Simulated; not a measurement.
# What PBE and CCSD(T) cost for C5H10O2

C5H10O2 has 17 atoms, and is taken here with a charge of +1 and with spin multiplicity 2. A run at the CCSD(T)/def2-TZVPP level (357 basis functions) took 1.9 min, on one NVIDIA H100 GPU and 2 threads of an AMD EPYC 7R13 (Zen 3). Every run below took under five minutes.

Neighbour distances: C–O 1.20 to 1.35 Å, C–C 1.52 to 1.53 Å, O–H 0.97 Å, C–H 1.09 Å. Single points, computed with an electronic-structure code. Settings: unrestricted. Hardware for each run: one NVIDIA H100 GPU and 2 threads of an AMD EPYC 7R13 (Zen 3).

| Method | Basis | Energy (hartree) | Correlation energy (hartree) | Wall time | Notes |
| --- | --- | --- | --- | --- | --- |
| PBE-D4 | def2-TZVPP (357 functions) | −346.39575 | – | 13 s |  |
| r²SCAN-D4 | def2-TZVPP (357 functions) | −346.62009 | – | 16 s |  |
| B3LYP-D4 | def2-TZVPP (357 functions) | −346.82586 | – | 14 s |  |
| PBE0-D4 | def2-TZVPP (357 functions) | −346.41151 | – | 14 s |  |
| ωB97M-V | def2-TZVPP (357 functions) | −346.64959 | – | 19 s |  |
| B2PLYP | def2-TZVPP (357 functions) | −346.51179 | – | 9.0 s | 7 frozen orbitals |
| MP2 | def2-QZVPP (699 functions) | −346.09019 | −1.34877 | 20 s | 7 frozen orbitals |
| CCSD(T) | def2-TZVPP (357 functions) | −346.10604 | −1.38047 | 1.9 min | 7 frozen orbitals |

No ratio to PBE-D4/def2-TZVPP is drawn for the higher levels, because of different settings or searches for a lower state.

The CCSD(T)/def2-TZVPP run was launched with `dft run in.yaml --threads 2 --pin off --events-out ev --progress --plain --max-ram 32768MiB --backend cuda --devices 0, --max-vram 18GiB`.

Each time is the wall time of a single run on a shared host, where other jobs can slow it. Other jobs may have used the GPU too. The times of the program are those of a development build of December 2026. Unless noted, its times include a search for a lower state from other starts. The results hold for the settings shown, and need not be converged.
